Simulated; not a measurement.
# C39H23F3OS6 at 2 levels of theory: results, times and hardware

C39H23F3OS6 (SMILES COc1ccc(-c2ccc(-c3ccc(-c4ccc(-c5ccc(-c6ccc(-c7ccc(-c8ccc(C(F)=C(F)F)cc8)s7)s6)s5)s4)s3)s2)cc1) has 72 atoms, and is taken here as neutral and with spin multiplicity 3, which need not be its ground state. A run at the PBE0-D4/def2-SVP level (825 basis functions) needed 51 s, on one NVIDIA H100 GPU and 5 threads of an AMD EPYC 7R13 (Zen 3). Every run below took under a minute.

Neighbour distances include: C–S 1.74 to 1.75 Å, C–F 1.31 to 1.35 Å, C–O 1.35 to 1.41 Å, C–C 1.35 to 1.46 Å. Single points, computed with an electronic-structure code. Settings: def2-SVP (825 functions); unrestricted; no search from other starts; density fitting. Hardware for each run: one NVIDIA H100 GPU and 5 threads of an AMD EPYC 7R13 (Zen 3).

| Method | Energy (hartree) | Wall time | Notes |
| --- | --- | --- | --- |
| PBE-D4 | −4258.61542 | 23 s | started from an earlier run |
| PBE0-D4 | −4258.87713 | 51 s |  |

No ratio is drawn from the two times, since the runs differ in settings.

The PBE0-D4 run was launched with `dft run in.yaml --threads 5 --pin off --events-out ev --progress --plain --max-ram 66560MiB --backend cuda --devices 0, --max-vram 37GiB`.

Times are wall-clock times, each measured once on a shared host, where other jobs can slow it. Other jobs may have used the GPU too. The times of the program are those of a development build of December 2026. Results belong to these settings; their convergence is not shown here.
